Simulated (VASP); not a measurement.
# What PBE and r²SCAN cost for Hf8SeO15

The system is a supercell of composition Hf8SeO15. A run at the r²SCAN level (24 atoms, 3×3×3 k mesh) needed 18 min in VASP, with 1 MPI rank on an Intel Xeon Platinum 8259CL (Cascade Lake).

Cell: 24 atoms, edges of 7.234 Å, angles of 60°, 11.15 Å³ per atom. Single points with forces and stress, computed with VASP 6.6.1. Settings: plane waves to 520 eV with PAW (Hf_pv, O, Se); a 3×3×3 k mesh; no spin polarisation. Each one ran with 1 MPI rank on an Intel Xeon Platinum 8259CL (Cascade Lake).
- PBE: 6.4 min; gap 2.90 eV, pressure 13.5 GPa, largest force 0.160 eV/Å
- r²SCAN (also field gradients): 18 min; gap 3.34 eV, pressure 8.0 GPa, largest force 0.227 eV/Å

No cost ratio is given, since the runs differ in settings. The gap is 0.44 eV wider with r²SCAN than with PBE. The time of r²SCAN includes a first step with PBE, which took 4.7 min.

Each step of the r²SCAN run was launched with `mpirun -np 1 vasp_std > vasp.out`.

Each time is the wall time of a single run on a host shared with other jobs, which makes it rough. Gaps lie between the cell's highest filled and lowest empty level on the k mesh. Results belong to these settings; their convergence is not shown here.
